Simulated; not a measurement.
# GeH4BrF at 2 levels of theory: results, times and hardware

GeH4BrF has 7 atoms, and is taken here as neutral and with spin multiplicity 1. A geometry optimisation at the PBE0/def2-mTZVP level (103 basis functions) took 74 s, on 2 threads of an Intel Xeon Platinum 8375C (Ice Lake). Every run below took under five minutes.

Neighbour distances at the start: Ge–F 1.74 Å, Br–H 1.50 Å, Ge–H 1.53 to 1.55 Å. No bond of normal length joins GeH3F and HBr, which come within 1.86 Å. Geometry optimisation, run with an electronic-structure code. Settings: def2-mTZVP (103 functions). PBE0 took 74 s on 2 threads of an Intel Xeon Platinum 8375C (Ice Lake). Result: energy −4752.80125 hartree, dipole 4.03 D.

Neighbour distances at the start: Ge–F 1.76 Å, Br–H 1.51 Å, Ge–H 1.54 to 1.55 Å. No bond of normal length joins GeH3F and HBr, which come within 1.86 Å. Geometry optimisation, run with an electronic-structure code. Settings: def2-SVP (98 functions). PBE-D4 took 17 s on 2 threads of an Intel Xeon 6975P-C (Granite Rapids). Result: energy −4751.97003 hartree, dipole 3.23 D.

The PBE0/def2-mTZVP run was launched with `dft run input.yaml --threads 2 --pin off --max-ram 3072MiB --backend cpu --events-out ev --progress --plain --runs-dir out`.

Times are wall-clock times, each measured once on a host shared with other jobs, which makes it rough. The times of the program are those of a development build of December 2026. Unless noted, its times include a search for a lower state from other starts. The results hold for the settings shown, and need not be converged.
